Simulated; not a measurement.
# Al16CN16 at 4 levels of theory: results, times and hardware

The system is a supercell of composition Al16CN16 with a charge of +1 per cell. A run at the HSE06 level (33 atoms, 1×1×1 shifted k mesh) needed 41 s, on one NVIDIA H100 GPU and 2 threads of an AMD EPYC 7R13 (Zen 3), building on an earlier run. Every run below took under a minute.

Cell: 33 atoms, edges of 6.260, 6.260 and 10.035 Å, angles of 90°, 90° and 120°, 10.32 Å³ per atom. Single points with forces, computed with an electronic-structure code. Settings: a 1×1×1 shifted k mesh; spin-polarised; total moment held. Each run used one NVIDIA H100 GPU and 2 threads of an AMD EPYC 7R13 (Zen 3).

| Method | Basis | Gap (eV) | Largest force (eV/Å) | Net moment (μB) | Wall time | Notes |
| --- | --- | --- | --- | --- | --- | --- |
| LDA | PAW (an earlier set), 420 eV | 0.53 | 0.429 | 1.00 | 14 s |  |
| PBE | PAW (an earlier set), 550 eV | 0.71 | 0.029 | 1.00 | 15 s |  |
| r²SCAN | PAW (an earlier set), 500 eV | 1.13 | 0.483 | 1.00 | 8.8 s |  |
| HSE06 | PAW (an earlier set), 420 eV | 2.26 | 1.002 | 1.00 | 41 s | started from an earlier run; also populations, field gradients and analysis of states |

No ratio to PBE is drawn for r²SCAN or HSE06, since the runs differ in settings. From LDA to HSE06 the gap goes from 0.53 to 2.26 eV.

Times are wall-clock times, each measured once on a host shared with other jobs, which makes it rough. Other jobs may have used the GPU too. The program was a development build of December 2026, and later builds may differ in speed. With spin, its times can include a search for a lower state. Gaps lie between the cell's highest filled and lowest empty level on the k mesh. The 1×1×1 mesh is coarse, and a denser one would cost more. The results hold for the settings shown, and need not be converged.
